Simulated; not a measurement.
# What HF and r²SCAN cost for CHNZn

CHNZn has 4 atoms, and is taken here as neutral and with spin multiplicity 1. A run at the r²SCAN-D4/def2-SVP level (64 basis functions) took 1.0 s, on 2 threads of an Arm Neoverse V1. Every run below took under ten seconds.

Neighbour distances: Zn–N 2.22 Å, C–N 1.16 Å, C–H 1.06 Å. Single points, computed with an electronic-structure code. Hardware for each run: 2 threads of an Arm Neoverse V1.

| Method | Basis | Energy (hartree) | Wall time | Notes |
| --- | --- | --- | --- | --- |
| r²SCAN-D4 | def2-SVP (64 functions) | −1872.39108 | 1.0 s | no search from other starts |
| HF | STO-3G (29 functions) | −1848.85698 | 0.78 s |  |

No ratio is drawn from the two times, since the runs differ in settings.

The r²SCAN-D4/def2-SVP run was launched with `dft run input.yaml --threads 2 --pin off --max-ram 4350MiB --events-out events.jsonl --progress --plain --runs-dir runs`.

Times are wall-clock times, each measured once on a host shared with other jobs, which makes it rough. The times of the program are those of a development build of December 2026. Unless noted, its times include a search for a lower state from other starts. Results belong to these settings; their convergence is not shown here.
